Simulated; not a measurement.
# Pd36 at 3 levels of theory: results, times and hardware

The system is a slab of composition Pd36. A run at the r²SCAN level (36 atoms, 4×4×1 k mesh) finished in 2.7 min, on 4 threads of an Intel Xeon 6975P-C (Granite Rapids). Every run below took under five minutes.

Cell: 36 atoms, edges of 8.252, 8.252 and 23.238 Å, angles of 90°, 90° and 60°. Single points with forces, computed with an electronic-structure code. Settings: a 4×4×1 k mesh; no spin polarisation.
- PBE (plane waves to 420 eV with PAW): 82 s on 4 threads of an Intel Xeon 6975P-C (Granite Rapids); no gap, largest force 0.313 eV/Å
- PBEsol (plane waves to 420 eV with PAW): 83 s on 4 threads of an Intel Xeon 6975P-C (Granite Rapids); no gap, largest force 0.224 eV/Å
- r²SCAN (plane waves to 500 eV with PAW): 2.7 min on 4 threads of an Intel Xeon 6975P-C (Granite Rapids); no gap, largest force 0.142 eV/Å
- r²SCAN (plane waves to 500 eV with PAW): 7.7 s on one NVIDIA H100 GPU and 2 threads of an AMD EPYC 7R13 (Zen 3); no gap, largest force 0.142 eV/Å

No ratio to PBE is drawn for r²SCAN (CPU) or r²SCAN (GPU), since the runs differ in hardware or settings. A busy host probably lengthened the run of r²SCAN (GPU).

The r²SCAN (CPU) run was launched with `dft run input.yaml --threads 4 --pin off --max-ram 8192MiB --backend cpu --events-out ev --progress --plain --runs-dir out`.

Times are wall-clock times, each measured once on a shared host, where other jobs can slow it. Other jobs may have used the GPU too. The times of the program are those of a development build of December 2026. The results hold for the settings shown, and need not be converged.
